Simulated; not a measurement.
# How long does r²SCAN take for Ge2H3Br?

Ge2H3Br has 6 atoms, and is taken here as neutral and with spin multiplicity 1. A run at the r²SCAN-D4/def2-SVP level (111 basis functions) needed 2.6 s, on 2 threads of an Intel Xeon Platinum 8259CL (Cascade Lake). Every run below took under ten seconds.

Neighbour distances: Ge–Br 2.56 to 2.57 Å, Ge–Ge 2.43 Å. No bond of normal length joins Ge2Br, H, H and H, which come within 0.81 Å. Single points, run with an electronic-structure code. Each run used 2 threads of an Intel Xeon Platinum 8259CL (Cascade Lake).
- r²SCAN-D4 (def2-SVP, 111 functions; no search from other starts): 2.6 s; energy −6729.08342 hartree, HOMO–LUMO gap 2.33 eV
- HF (STO-3G, 57 functions): 0.77 s; energy −6649.78827 hartree

No ratio is drawn from the two times, since the runs differ in settings.

The r²SCAN-D4/def2-SVP run was launched with `dft run input.yaml --threads 2 --pin off --max-ram 4350MiB --events-out events.jsonl --progress --plain --runs-dir runs`.

Times are wall-clock times, each measured once on a host shared with other jobs, which makes it rough. The program was a development build of December 2026, and later builds may differ in speed. Unless noted, its times include a search for a lower state from other starts. The results hold for the settings shown, and need not be converged.
